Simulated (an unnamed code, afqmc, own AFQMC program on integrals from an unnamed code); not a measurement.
What PBE and CCSD(T) cost for BH2O

BH2O has 4 atoms, and is taken here with a charge of +1 and with spin multiplicity 3, which need not be its ground state. A run at the CCSD(T)/def2-QZVPP level (174 basis functions) needed 65 s in the unnamed code, on 4 threads of an Arm Neoverse V2.

Neighbour distances: B–O 1.33 Å, O–H 0.96 Å, B–H 1.20 Å. Single points, computed with the unnamed code.

Method    Basis                       Energy (hartree)  Correlation energy (hartree)  Wall time  Hardware                                           Notes
LDA       cc-pVDZ (38 functions)      −99.88131         –                             1.2 s      1 thread, AMD EPYC 7B13 (Zen 3)                    unrestricted
PBE       cc-pVDZ (38 functions)      −100.60961        –                             2.8 s      1 thread, AMD EPYC 7B13 (Zen 3)                    unrestricted
r²SCAN    cc-pVDZ (38 functions)      −100.67944        –                             6.0 s      1 thread, AMD EPYC 7B13 (Zen 3)                    unrestricted
HF        cc-pVDZ (38 functions)      −100.24809        –                             0.33 s     1 thread, AMD EPYC 7B13 (Zen 3)                    unrestricted
B3LYP     cc-pVDZ (38 functions)      −100.73339        –                             2.2 s      1 thread, AMD EPYC 7B13 (Zen 3)                    unrestricted
PBE0      cc-pVDZ (38 functions)      −100.61087        –                             2.8 s      1 thread, AMD EPYC 7B13 (Zen 3)                    unrestricted
ωB97M-V   cc-pVDZ (38 functions)      −100.68139        –                             7.0 s      1 thread, AMD EPYC 7B13 (Zen 3)                    unrestricted
B2PLYP    cc-pVDZ (38 functions)      −100.63142        –                             2.3 s      1 thread, AMD EPYC 7B13 (Zen 3)                    2 frozen orbitals; unrestricted
MP2       6-31++G** (50 functions)    −100.43319        −0.19089                      3.3 s      1 thread, AMD EPYC 7B13 (Zen 3)                    2 frozen orbitals; restricted open-shell; also forces
RPA@PBE   cc-pVDZ (38 functions)      −100.60922        −0.42740                      3.6 s      1 thread, AMD EPYC 7B13 (Zen 3)                    2 frozen orbitals; unrestricted
CCSD(T)   cc-pVDZ (38 functions)      −100.46842        −0.22033                      3.0 s      1 thread, AMD EPYC 7B13 (Zen 3)                    2 frozen orbitals; unrestricted
CCSD(T)   def2-TZVPP (90 functions)   −100.56399        −0.27707                      9.5 s      1 × NVIDIA H100 + 1 thread, AMD EPYC 7R13 (Zen 3)  2 frozen orbitals; unrestricted
CCSD(T)   def2-QZVPP (174 functions)  −100.58912        −0.29704                      65 s       4 threads, Arm Neoverse V2                         2 frozen orbitals; unrestricted
CCSDT(Q)  cc-pVDZ (38 functions)      −100.46927        −0.22118                      15 s       1 thread, AMD EPYC 7B13 (Zen 3)                    2 frozen orbitals; unrestricted

No ratio to PBE/cc-pVDZ is drawn for the higher levels, because of different hardware or settings or searches for a lower state. CCSDT(Q)/cc-pVDZ lies 0.85 millihartree below CCSD(T)/cc-pVDZ.

The geometry is the same as above. Single point, computed with afqmc (an in-house AFQMC program). Settings: cc-pVDZ (38 functions); unrestricted; 10 correlated electrons; integrals made beforehand. AFQMC/CISD (phaseless, with the CISD trial state; statistical error 0.09 millihartree) result: energy −100.46896 hartree.

The CCSD(T)/def2-QZVPP run was launched with:
    dft run in.yaml --threads 4 --pin off --events-out ev --progress --plain --max-ram 9574MiB

Times are wall-clock times, each measured once on a shared host, where other jobs can slow it. Other jobs may have used the GPU too. The unnamed code was a development build of December 2026, and later builds may differ in speed. Unless noted, its times include a search for a lower state from other starts. Results belong to these settings; their convergence is not shown here.
